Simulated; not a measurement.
C3H6BNSSi: results and run times by method

C3H6BNSSi (SMILES Bc1ncc([SiH3])s1) has 13 atoms, and is taken here as neutral and with spin multiplicity 1. A run at the CCSD(T)/def2-SVP level (136 basis functions) needed 9.9 s, on 2 threads of an Intel Xeon 6975P-C (Granite Rapids). Every run below took under a minute.

Neighbour distances include: C–S 1.72 to 1.77 Å, Si–C 1.88 Å, C–N 1.32 to 1.35 Å, C–C 1.40 Å. Single points, computed with an electronic-structure code. Each one ran with 2 threads of an Intel Xeon 6975P-C (Granite Rapids).

Method   Basis                       Energy (hartree)  Correlation energy (hartree)  Wall time  Notes
MP2      def2-TZVPP (323 functions)  −883.82896        −1.07169                      9.6 s      15 frozen orbitals
CCSD(T)  def2-SVP (136 functions)    −883.25597        −0.96053                      9.9 s      15 frozen orbitals

No ratio is drawn from the two times, since the runs differ in settings.

Another geometry was used too. Neighbour distances include: C–S 1.72 to 1.78 Å, Si–C 1.88 Å, C–N 1.30 to 1.33 Å, C–C 1.38 Å. Single point, computed with an electronic-structure code. Settings: def2-SVP (136 functions); no search from other starts. r²SCAN-D4 took 1.6 s on 2 threads of an Intel Xeon 6975P-C (Granite Rapids). Result: energy −884.65732 hartree, HOMO–LUMO gap 3.47 eV.

The CCSD(T)/def2-SVP run was launched with:
    dft run input.yaml --threads 2 --pin off --max-ram 5220MiB --events-out events.jsonl --progress --plain --runs-dir runs

Times are wall-clock times, each measured once on a shared host, where other jobs can slow it. The program was a development build of December 2026, and later builds may differ in speed. Unless noted, its times include a search for a lower state from other starts. Results belong to these settings; their convergence is not shown here.
